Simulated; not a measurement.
Timings for C20H22N4: PBE, B3LYP and more

C20H22N4 has 46 atoms, and is taken here with a charge of +1 and with spin multiplicity 2. A run at the B3LYP-D4/def2-TZVP level (876 basis functions) finished in 9.0 s, on one NVIDIA H100 GPU and 2 threads of an AMD EPYC 7R13 (Zen 3), building on an earlier run.

Neighbour distances: C–N 1.38 to 1.45 Å, C–C 1.39 to 1.46 Å, C–H 1.10 to 1.11 Å. Single points, run with an electronic-structure code. Settings: def2-TZVP (876 functions); unrestricted; no search from other starts; density fitting. Each run used one NVIDIA H100 GPU and 2 threads of an AMD EPYC 7R13 (Zen 3).

Method    Energy (hartree)  Wall time  Notes
PBE-D4    −993.29881        8.5 s      started from an earlier run
B3LYP-D4  −994.57851        9.0 s      started from an earlier run
PBE0-D4   −993.35919        11 s

No ratio to PBE-D4 is drawn for B3LYP-D4 or PBE0-D4, because of different settings or a start from an earlier run.

The B3LYP-D4 run was launched with:
    dft run in.yaml --threads 2 --pin off --events-out ev --progress --plain --max-ram 22528MiB --backend cuda --devices 0, --max-vram 18GiB

Each time is the wall time of a single run on a shared host, where other jobs can slow it. Other jobs may have used the GPU too. The program was a development build of December 2026, and later builds may differ in speed. The results hold for the settings shown, and need not be converged.
